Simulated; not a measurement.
# La2O3: results and run times by method

La2O3 has 5 atoms, and is taken here with a charge of −1 and with spin multiplicity 2. A run at the CCSD(T)/def2-SVPD level (139 basis functions) took 3.7 min, on 4 threads of an Intel Xeon at 2.5 GHz, building on an earlier run. Every run below took under five minutes.

Neighbour distances: La–La 3.44 Å, La–O 2.02 to 2.36 Å. Single points, run with an electronic-structure code. Settings: unrestricted; no search from other starts; core potential; started from an earlier run. Each run used 4 threads of an Intel Xeon at 2.5 GHz.

| Method | Basis | Energy (hartree) | Correlation energy (hartree) | Wall time | Notes |
| --- | --- | --- | --- | --- | --- |
| PBE-D4 | def2-TZVPD (206 functions) | −289.00459 | – | 12 s | also forces |
| r²SCAN-D4 | def2-TZVPD (206 functions) | −289.10251 | – | 20 s |  |
| B3LYP-D4 | def2-TZVPD (206 functions) | −289.20267 | – | 18 s |  |
| PBE0-D4 | def2-TZVPD (206 functions) | −288.92453 | – | 15 s |  |
| ωB97X-V | def2-TZVPD (206 functions) | −289.03016 | – | 39 s |  |
| MP2 | def2-TZVPD (206 functions) | −288.39084 | −1.23274 | 9.1 s | 3 frozen orbitals |
| CCSD(T) | def2-SVPD (139 functions) | −287.94464 | −1.04906 | 3.7 min | 3 frozen orbitals |

No ratio to PBE-D4/def2-TZVPD is drawn for the higher levels, since the runs differ in settings. The highest filled level lies above zero in at least one run, where the extra charge is then held only by the finite basis.

The CCSD(T)/def2-SVPD run was launched with `dft run in.yaml --threads 4 --pin off --events-out ev --progress --plain --max-ram 4787MiB`.

Each time is the wall time of a single run on a shared host, where other jobs can slow it. The times of the program are those of a development build of December 2026. Results belong to these settings; their convergence is not shown here.
